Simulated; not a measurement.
What HF and r²SCAN cost for C5H4F4

C5H4F4 (SMILES C=C=CC(F)C(F)(F)F) has 13 atoms, and is taken here as neutral and with spin multiplicity 1. A run at the r²SCAN-D4/def2-SVP level (146 basis functions) needed 1.5 s, on 4 threads of an Arm Neoverse V2. Every run below took under ten seconds.

Neighbour distances: C–F 1.33 to 1.37 Å, C–C 1.29 to 1.54 Å, C–H 1.08 to 1.10 Å. Single points, run with an electronic-structure code. Hardware for each run: 4 threads of an Arm Neoverse V2.

Method     Basis                     Energy (hartree)  Wall time  Notes
r²SCAN-D4  def2-SVP (146 functions)  −591.52213        1.5 s      no search from other starts
HF         STO-3G (49 functions)     −581.40758        0.16 s

No cost ratio is given, since the runs differ in settings.

The r²SCAN-D4/def2-SVP run was launched with:
    dft run input.yaml --threads 4 --pin off --max-ram 7830MiB --events-out events.jsonl --progress --plain --runs-dir runs

Each time is the wall time of a single run on a shared host, where other jobs can slow it. The program was a development build of December 2026, and later builds may differ in speed. Unless noted, its times include a search for a lower state from other starts. The results hold for the settings shown, and need not be converged.
